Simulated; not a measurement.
# Timings for C2H7Al: PBE, PBE0 and more

C2H7Al has 10 atoms, and is taken here as neutral and with spin multiplicity 3, which need not be its ground state. A run at the PBE0-D4/def2-TZVP level (141 basis functions) needed 3.6 s, on 4 threads of an Arm Neoverse V2. Every run below took under ten seconds.

Neighbour distances: Al–C 1.95 Å, Al–H 1.60 Å, C–H 1.09 to 1.10 Å. Single points, run with an electronic-structure code. Settings: def2-TZVP (141 functions); unrestricted; no search from other starts. Each run used 4 threads of an Arm Neoverse V2.
- PBE-D4 (started from an earlier run): 1.4 s; energy −322.45862 hartree
- r²SCAN-D4 (started from an earlier run): 3.2 s; energy −322.63140 hartree
- PBE0-D4: 3.6 s; energy −322.48818 hartree

No ratio to PBE-D4 is drawn for r²SCAN-D4 or PBE0-D4, because of different settings or a start from an earlier run.

The PBE0-D4 run was launched with `dft run in.yaml --threads 4 --pin off --events-out ev --progress --plain --max-ram 3916MiB`.

Each time is the wall time of a single run on a host shared with other jobs, which makes it rough. The times of the program are those of a development build of December 2026. Results belong to these settings; their convergence is not shown here.
